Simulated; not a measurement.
# What PBE and CCSD(T) cost for CH6BFOSi

CH6BFOSi (SMILES CB(F)[SiH2]O) has 11 atoms, and is taken here as neutral and with spin multiplicity 1. A run at the CCSD(T)/def2-TZVPP level (250 basis functions) finished in 2.6 min, on 4 threads of an Arm Neoverse V2.

Neighbour distances include: Si–O 1.66 Å, B–Si 2.04 Å, B–F 1.33 Å, B–C 1.56 Å. Single points, computed with an electronic-structure code. Each one ran with 4 threads of an Arm Neoverse V2.

| Method | Basis | Energy (hartree) | Correlation energy (hartree) | HOMO–LUMO gap (eV) | Dipole (D) | Wall time | Notes |
| --- | --- | --- | --- | --- | --- | --- | --- |
| PBE-D4 | def2-TZVPP (250 functions) | −530.90785 | – | 4.04 | 2.11 | 2.2 s | also forces |
| r²SCAN-D4 | def2-TZVPP (250 functions) | −531.18559 | – | 4.61 | 2.16 | 4.6 s | also forces |
| B3LYP-D4 | def2-TZVPP (250 functions) | −531.37646 | – | 5.97 | 2.13 | 4.7 s | also forces |
| PBE0-D4 | def2-TZVPP (250 functions) | −530.95160 | – | 6.35 | – | 2.9 s |  |
| ωB97X-V | def2-TZVPP (250 functions) | −531.21032 | – | 10.95 | – | 7.5 s |  |
| B2PLYP | def2-TZVPP (250 functions) | −531.04593 | – | – | – | 5.5 s | 9 frozen orbitals |
| MP2 | def2-QZVPP (478 functions) | −530.47015 | −0.95438 | – | – | 28 s | 9 frozen orbitals |
| CCSD(T) | def2-TZVPP (250 functions) | −530.45090 | −0.95545 | – | – | 2.6 min | 9 frozen orbitals |

With matching settings and hardware, r²SCAN-D4/def2-TZVPP took about 2.1 times as long as PBE-D4/def2-TZVPP, and B3LYP-D4/def2-TZVPP about 2.2 times. No ratio to PBE-D4/def2-TZVPP is drawn for the other higher levels, since the runs differ in settings.

The CCSD(T)/def2-TZVPP run was launched with `dft run in.yaml --threads 4 --pin off --events-out ev --progress --plain --max-ram 10444MiB`.

Times are wall-clock times, each measured once on a shared host, where other jobs can slow it. The program was a development build of December 2026, and later builds may differ in speed. Unless noted, its times include a search for a lower state from other starts. Results belong to these settings; their convergence is not shown here.
